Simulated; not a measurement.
# CH5BCl2Si: results and run times by method

CH5BCl2Si (SMILES C[BH2-][Si+](Cl)Cl) has 10 atoms, and is taken here as neutral and with spin multiplicity 1. A run at the r²SCAN-D4/def2-SVP level (107 basis functions) took 1.2 s, on 2 threads of an Intel Xeon 6975P-C (Granite Rapids).

Neighbour distances include: Si–Cl 2.03 Å, B–Si 1.95 Å, B–C 1.66 Å, C–H 1.09 Å. Single points, run with an electronic-structure code. Hardware for each run: 2 threads of an Intel Xeon 6975P-C (Granite Rapids).
- r²SCAN-D4 (def2-SVP, 107 functions; no search from other starts): 1.2 s; energy −1275.35557 hartree, HOMO–LUMO gap 3.85 eV
- HF (STO-3G, 42 functions): 0.16 s; energy −1259.50872 hartree

No ratio is drawn from the two times, since the runs differ in settings.

The r²SCAN-D4/def2-SVP run was launched with `dft run input.yaml --threads 2 --pin off --max-ram 4350MiB --events-out events.jsonl --progress --plain --runs-dir runs`.

Times are wall-clock times, each measured once on a shared host, where other jobs can slow it. The times of the program are those of a development build of December 2026. Unless noted, its times include a search for a lower state from other starts. Results belong to these settings; their convergence is not shown here.
